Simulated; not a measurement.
# Timings for C9H13CuO2: PBE, PBE0 and more

C9H13CuO2 has 25 atoms, and is taken here with a charge of +1 and with spin multiplicity 2. A run at the PBE0-D4/def2-SVP level (250 basis functions) took 13 s, on 4 threads of an AMD EPYC 9R45 (Zen 5).

Neighbour distances include: Cu–O 1.95 Å, Cu–C 1.96 Å, C–O 1.28 Å, C–C 1.27 to 1.52 Å. Single points, run with an electronic-structure code. Settings: def2-SVP (250 functions); unrestricted; no search from other starts. Each run used 4 threads of an AMD EPYC 9R45 (Zen 5).
- PBE-D4 (started from an earlier run): 11 s; energy −2140.06714 hartree
- revPBE-D4 (started from an earlier run): 12 s; energy −2140.73757 hartree
- PBE0-D4: 13 s; energy −2140.08656 hartree

No ratio to PBE-D4 is drawn for PBE0-D4, since the runs differ in settings.

The PBE0-D4 run was launched with `dft run in.yaml --threads 4 --pin off --events-out ev --progress --plain --max-ram 6963MiB`.

Each time is the wall time of a single run on a host shared with other jobs, which makes it rough. The times of the program are those of a development build of December 2026. Results belong to these settings; their convergence is not shown here.
